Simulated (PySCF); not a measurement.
# C5H7PrS2 at 2 levels of theory: results, times and hardware

C5H7PrS2 has 15 atoms, and is taken here as neutral and with spin multiplicity 1. A run at the r²SCAN level (174 basis functions) finished in 18 s in PySCF, on 4 threads of an Arm Neoverse V1, building on an earlier run.

Neighbour distances include: Pr–S 2.68 to 2.72 Å, Pr–C 2.73 to 2.79 Å, C–C 1.41 to 1.42 Å, S–H 1.36 Å. Single points with forces, run with PySCF 2.14.0. Settings: Pr lcecp-1-SVP with ECP48, C def2-SVP, H def2-SVP, S def2-SVP (174 functions); density fitting; 2 f electrons in the core, outside the multiplicity; started from an earlier run. Each run used 4 threads of an Arm Neoverse V1.
- PBE: 12 s; energy −1023.16358 hartree, HOMO–LUMO gap 2.95 eV, dipole 1.55 D
- r²SCAN: 18 s; energy −1023.59935 hartree, HOMO–LUMO gap 3.45 eV, dipole 1.57 D

No cost ratio is given, because of a start from an earlier run.

The r²SCAN run was launched with `OMP_NUM_THREADS=4 python run.py`.

Each time is the wall time of a single run on a host shared with other jobs, which makes it rough. Results belong to these settings; their convergence is not shown here.
